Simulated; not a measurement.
# How long does CCSD(T) take for GaSi2H4?

GaSi2H4 (SMILES [SiH-]=[SiH][GaH2]) has 7 atoms, and is taken here with a charge of −1 and with spin multiplicity 1. A run at the CCSD(T)/def2-SVPD level (118 basis functions) finished in 11 s, on 2 threads of an Intel Xeon Platinum 8259CL (Cascade Lake).

Neighbour distances: Ga–Si 2.32 Å, Si–Si 2.24 Å, Ga–H 1.59 to 1.60 Å, Si–H 1.52 to 1.54 Å. Single points, computed with an electronic-structure code. Each run used 2 threads of an Intel Xeon Platinum 8259CL (Cascade Lake).
- MP2 (def2-TZVPPD, 218 functions; 19 frozen orbitals): 7.5 s; energy −2503.90122 hartree, correlation energy −0.48779 hartree
- CCSD(T) (def2-SVPD, 118 functions; 19 frozen orbitals): 11 s; energy −2503.45957 hartree, correlation energy −0.49237 hartree

No cost ratio is given, since the runs differ in settings.

The CCSD(T)/def2-SVPD run was launched with `dft run input.yaml --threads 2 --pin off --max-ram 4350MiB --events-out events.jsonl --progress --plain --runs-dir runs`.

Times are wall-clock times, each measured once on a shared host, where other jobs can slow it. The times of the program are those of a development build of December 2026. Unless noted, its times include a search for a lower state from other starts. Results belong to these settings; their convergence is not shown here.
